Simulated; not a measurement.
# The cost of calculations on LiSi47C47

The system is a supercell of composition LiSi47C47 with a charge of −1 per cell. A run at the HSE06 level (95 atoms, 1×1×1 shifted k mesh) took 15 s, on one NVIDIA H100 GPU and 4 threads of an AMD EPYC 7R13 (Zen 3), building on an earlier run. Every run below took under a minute.

Cell: 95 atoms, edges of 10.718, 10.718 and 10.129 Å, angles of 90°, 90° and 120°, 10.61 Å³ per atom. Single points with forces, run with an electronic-structure code. Settings: no spin polarisation. Each one ran with one NVIDIA H100 GPU and 4 threads of an AMD EPYC 7R13 (Zen 3).

| Method | Basis | k mesh | Gap (eV) | Largest force (eV/Å) | Wall time | Notes |
| --- | --- | --- | --- | --- | --- | --- |
| PBE | PAW, 420 eV | 2×2×2 shifted | 1.40 | 0.067 | 6.2 s | started from an earlier run; also populations and analysis of states |
| r²SCAN | PAW, 500 eV | 1×1×1 shifted | 1.62 | 0.226 | 6.0 s |  |
| HSE06 | PAW, 420 eV | 1×1×1 shifted | 2.21 | 0.302 | 15 s | started from an earlier run; also populations and analysis of states |

No ratio to PBE is drawn for r²SCAN or HSE06, since the runs differ in settings.

Each time is the wall time of a single run on a shared host, where other jobs can slow it. Other jobs may have used the GPU too. The times of the program are those of a development build of December 2026. Gaps lie between the cell's highest filled and lowest empty level on the k mesh. Results belong to these settings; their convergence is not shown here.
